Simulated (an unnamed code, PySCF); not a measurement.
# How long does PBE0 take for C5H4O2S?

C5H4O2S (SMILES O=c1ccsc(O)c1) has 12 atoms, and is taken here as neutral and with spin multiplicity 1. An NMR calculation at the PBE0/pcSseg-1 level (163 basis functions) needed 9.2 s in PySCF, on 1 thread of an AMD EPYC 9R45 (Zen 5).

Neighbour distances include: C–S 1.73 to 1.74 Å, C–O 1.22 to 1.35 Å, C–C 1.34 to 1.46 Å, O–H 0.97 Å. NMR calculations, computed with PySCF 2.14.0 (with in-house routines). Settings: density fitting. Hardware for each run: 1 thread of an AMD EPYC 9R45 (Zen 5).

| Method | Basis | Mean C shielding (ppm) | Mean H shielding (ppm) | HOMO–LUMO gap (eV) | Wall time | Notes |
| --- | --- | --- | --- | --- | --- | --- |
| HCTH407 | aug-cc-pVDZ (224 functions) | 54.6 | 24.90 | 3.57 | 15 s | continuum solvent, dimethylsulfoxide; also field gradients and a triplet excitation |
| PBE0 | pcSseg-1 (163 functions) | 38.4 | 25.49 | 5.55 | 9.2 s | also field gradients |
| ωB97X-D | pcSseg-1 (163 functions) | 34.4 | 24.94 | 8.98 | 11 s | continuum solvent, acetonitrile |

No ratio to HCTH407/aug-cc-pVDZ is drawn for PBE0/pcSseg-1 or ωB97X-D/pcSseg-1, since the runs differ in settings.

Neighbour distances include: C–S 1.73 to 1.74 Å, C–O 1.22 to 1.35 Å, C–C 1.34 to 1.46 Å, O–H 0.97 Å. Single point, computed with the unnamed code. Settings: def2-SVP (136 functions); no search from other starts; r²SCAN-D4. Result: energy −740.96680 hartree.

The r²SCAN-D4/def2-SVP run was launched with `dft run input.yaml --threads 4 --pin off --max-ram 7830MiB --events-out events.jsonl --progress --plain --runs-dir runs`.

Each time is the wall time of a single run on a shared host, where other jobs can slow it. The unnamed code was a development build of December 2026. Results belong to these settings; their convergence is not shown here.
